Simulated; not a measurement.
# Tl4PbN2: results and run times by method

The system is a crystal of composition Tl4PbN2. A run at the r²SCAN level (7 atoms, 8×8×8 k mesh) needed 66 s, on 1 thread of an Intel Xeon Platinum 8488C (Sapphire Rapids).

Cell: 7 atoms, space group I4/mmm, edges of 8.405 Å, angles of 135.7°, 135.7° and 64.4°, 40.78 Å³ per atom. Single points with forces and stress, run with an electronic-structure code. Settings: an 8×8×8 k mesh; no spin polarisation. Each one ran with 1 thread of an Intel Xeon Platinum 8488C (Sapphire Rapids).
- PBE (plane waves to 420 eV with PAW; also bands on a path, DOS, Bader charges, populations and fields on a grid): 2.9 min; no gap, pressure 0.0 GPa, largest force 0.003 eV/Å
- r²SCAN (plane waves to 500 eV with PAW): 66 s; no gap, pressure −1.0 GPa, largest force 1.200 eV/Å

No cost ratio is given, since the runs differ in settings.

The r²SCAN run was launched with `dft run input.yaml --threads 1 --pin off --max-ram 2560MiB --backend cpu --events-out ev --progress --plain --runs-dir out`.

Times are wall-clock times, each measured once on a shared host, where other jobs can slow it. The times of the program are those of a development build of December 2026. Results belong to these settings; their convergence is not shown here.
